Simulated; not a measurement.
# How long does r²SCAN take for CHF2Si?

CHF2Si (SMILES F.[C][Si]F) has 5 atoms, and is taken here as neutral and with spin multiplicity 2. A run at the r²SCAN-D4/def2-SVP level (65 basis functions) finished in 14 s, on 1 thread of an Intel Xeon at 2.5 GHz (Skylake/Cascade Lake). Every run below took under a minute.

Neighbour distances: Si–F 1.59 Å, Si–C 1.70 Å, F–H 0.99 Å. No bond of normal length joins CFSi and HF, which come within 1.56 Å. Single points, run with an electronic-structure code. Settings: unrestricted. Hardware for each run: 1 thread of an Intel Xeon at 2.5 GHz (Skylake/Cascade Lake).

| Method | Basis | Energy (hartree) | Wall time | Notes |
| --- | --- | --- | --- | --- |
| r²SCAN-D4 | def2-SVP (65 functions) | −527.26925 | 14 s | no search from other starts |
| HF | STO-3G (25 functions) | −519.33253 | 2.6 s |  |

No cost ratio is given, since the runs differ in settings. ⟨S²⟩ of the unrestricted determinant reaches 1.54, against 0.75 for a pure spin state.

The r²SCAN-D4/def2-SVP run was launched with `dft run input.yaml --threads 1 --pin off --max-ram 2610MiB --events-out events.jsonl --progress --plain --runs-dir runs`.

Times are wall-clock times, each measured once on a host shared with other jobs, which makes it rough. The program was a development build of December 2026, and later builds may differ in speed. Unless noted, its times include a search for a lower state from other starts. The results hold for the settings shown, and need not be converged.
